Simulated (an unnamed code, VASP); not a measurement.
# ZrTeO: results and run times by method

The system is a slab of composition ZrTeO. A run at the HSE06 level (3 atoms, 6×6×1 k mesh) finished in 1.8 min in the unnamed code, on 4 threads of an Arm Neoverse V1.

Cell: 3 atoms, edges of 3.487, 3.487 and 30.807 Å, angles of 90°, 90° and 120°. Single points with forces and stress, computed with the unnamed code. Settings: no spin polarisation.

| Method | Basis | k mesh | Gap (eV) | Largest force (eV/Å) | Wall time | Hardware | Notes |
| --- | --- | --- | --- | --- | --- | --- | --- |
| PBE | PAW, 420 eV | 6×6×1 | none | 0.439 | 1.9 s | 4 threads, Arm Neoverse V1 |  |
| r²SCAN | PAW, 500 eV | 12×12×1 | none | 0.001 | 26 s | 2 threads, Arm Neoverse V1 | also bands on a path |
| HSE06 | PAW, 420 eV | 6×6×1 | 0.20 | 0.378 | 1.8 min | 4 threads, Arm Neoverse V1 |  |
| PBE0 | PAW, 420 eV | 6×6×1 | 0.89 | 0.402 | 30 s | 1 × NVIDIA H100 + 2 threads, AMD EPYC 7R13 (Zen 3) | also bands on a path |

At the same numerical settings on the same kind of machine, HSE06 took about 55 times as long as PBE. No ratio to PBE is drawn for r²SCAN or PBE0, since the runs differ in hardware and settings. HSE06 gives a gap of 0.20 eV where PBE gives none.

Another structure of this composition, at the start: 3 atoms, edges of 3.477, 3.477 and 30.807 Å, angles of 90°, 90° and 120°. Relaxations of the atoms and part of the cell, run with the unnamed code. Settings: a 12×12×1 k mesh; no spin polarisation. Hardware for each run: one NVIDIA H100 GPU and 2 threads of an AMD EPYC 7R13 (Zen 3).

| Method | Basis | Gap (eV) | Wall time | Notes |
| --- | --- | --- | --- | --- |
| PBEsol | PAW, 420 eV | none | 11 s |  |
| r²SCAN | PAW, 500 eV | none | 17 s | also fields on a grid |

No ratio is drawn from the two times, since the runs differ in settings.

Cell: 3 atoms, edges of 3.487, 3.487 and 30.807 Å, angles of 90°, 90° and 120°. Single points with forces and stress, run with VASP 6.6.1. Settings: a 6×6×1 k mesh; no spin polarisation. Hardware for each run: 1 MPI rank on an Intel Xeon.

| Method | Basis | Gap (eV) | Largest force (eV/Å) |
| --- | --- | --- | --- |
| PBE | PAW (O, Te, Zr_sv), 520 eV | none | 0.448 |
| r²SCAN | PAW (O, Te, Zr_sv), 580 eV | none | 0.342 |
| HSE06 | PAW (O, Te, Zr_sv), 520 eV | 0.21 | 0.400 |

HSE06 gives a gap of 0.21 eV where PBE gives none.

The starting cell is the same as just above. Relaxation of the atoms and part of the cell, computed with the unnamed code. Settings: plane waves to 420 eV with PAW; a 6×6×1 k mesh; no spin polarisation. HSE06 took 94 s on one NVIDIA H100 GPU and 2 threads of an AMD EPYC 7R13 (Zen 3). Result: gap 0.28 eV.

The HSE06 (unnamed code, single point) run was launched with `dft run input.yaml --threads 4 --pin off --max-ram 4608MiB --backend cpu --events-out ev --progress --plain --runs-dir out`.

Times are wall-clock times, each measured once on a shared host, where other jobs can slow it. Other jobs may have used the GPU too. The times of the unnamed code are those of a development build of December 2026. Gaps lie between the cell's highest filled and lowest empty level on the k mesh. The results hold for the settings shown, and need not be converged.
